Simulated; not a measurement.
# C2H5BeBr: results and run times by method

C2H5BeBr (SMILES C[CH2][Be][Br]) has 9 atoms, and is taken here as neutral and with spin multiplicity 3, which need not be its ground state. A run at the PBE0/def2-TZVPD level (198 basis functions) finished in 62 s, on 2 threads of an Arm Neoverse V2. Every run below took under five minutes.

Neighbour distances: Be–Br 1.97 Å, C–C 1.54 Å, Be–C 1.67 Å, C–H 1.10 to 1.11 Å. Single point, computed with an electronic-structure code. Settings: def2-TZVPD (198 functions); unrestricted. PBE0 took 62 s on 2 threads of an Arm Neoverse V2. Result: energy −2667.57618 hartree.

Another geometry was used too. Neighbour distances: Be–Br 1.95 Å, C–C 1.54 Å, Be–C 1.73 Å, C–H 1.09 to 1.10 Å. Single point, run with an electronic-structure code. Settings: def2-SVP (94 functions); unrestricted; no search from other starts. r²SCAN-D4 took 5.1 s on 2 threads of an Arm Neoverse V2. Result: energy −2667.51568 hartree.

The PBE0/def2-TZVPD run was launched with `dft run input.yaml --threads 2 --pin off --max-ram 4350MiB --events-out events.jsonl --progress --plain --runs-dir runs`.

Each time is the wall time of a single run on a shared host, where other jobs can slow it. The program was a development build of December 2026, and later builds may differ in speed. Unless noted, its times include a search for a lower state from other starts. The results hold for the settings shown, and need not be converged.
